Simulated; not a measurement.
# The cost of calculations on C2H6NSb

C2H6NSb (SMILES C=[C](N)[SbH2]) has 10 atoms, and is taken here as neutral and with spin multiplicity 1. A geometry optimisation at the PBE0/def2-SVP level (98 basis functions) took 54 s, on 2 threads of an Arm Neoverse V1.

Neighbour distances at the start include: C–Sb 2.18 Å, C–N 1.41 Å, C–C 1.28 Å, Sb–H 1.72 to 1.83 Å. Geometry optimisations, run with an electronic-structure code. Settings: core potential.
- HF (def2-mTZVP, 111 functions): 37 s on 2 threads of an Intel Xeon Platinum 8488C (Sapphire Rapids); energy −372.90934 hartree, dipole 1.35 D
- PBE0 (def2-SVP, 98 functions): 54 s on 2 threads of an Arm Neoverse V1; energy −374.51574 hartree, dipole 1.58 D

No cost ratio is given, since the runs differ in hardware and settings.

The PBE0/def2-SVP run was launched with `dft run input.yaml --threads 2 --pin off --max-ram 3072MiB --backend cpu --events-out ev --progress --plain --runs-dir out`.

Times are wall-clock times, each measured once on a shared host, where other jobs can slow it. The program was a development build of December 2026, and later builds may differ in speed. Unless noted, its times include a search for a lower state from other starts. Results belong to these settings; their convergence is not shown here.
